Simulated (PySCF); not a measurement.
# What LC-ωPBE and PBE0 cost for C6H6F2N

C6H6F2N (SMILES [NH3+]c1cc(F)ccc1F) has 15 atoms, and is taken here with a charge of +1 and with spin multiplicity 1. An NMR calculation at the PBE0/pcSseg-1 level (183 basis functions) took 26 s in PySCF, on 1 thread of an Arm Neoverse V1.

Neighbour distances include: C–F 1.32 to 1.34 Å, C–N 1.48 Å, C–C 1.38 to 1.39 Å, N–H 1.03 Å. NMR calculations with field gradients, run with PySCF 2.14.0 (with in-house routines). Settings: density fitting. Each run used 1 thread of an Arm Neoverse V1.

| Method | Basis | Mean C shielding (ppm) | Mean H shielding (ppm) | HOMO–LUMO gap (eV) | Wall time |
| --- | --- | --- | --- | --- | --- |
| LC-ωPBE | cc-pVDZ (156 functions) | 67.5 | 24.65 | 10.67 | 39 s |
| PBE0 | pcSseg-1 (183 functions) | 49.5 | 24.32 | 6.12 | 26 s |

No ratio is drawn from the two times, since the runs differ in settings.

Times are wall-clock times, each measured once on a host shared with other jobs, which makes it rough. The results hold for the settings shown, and need not be converged.
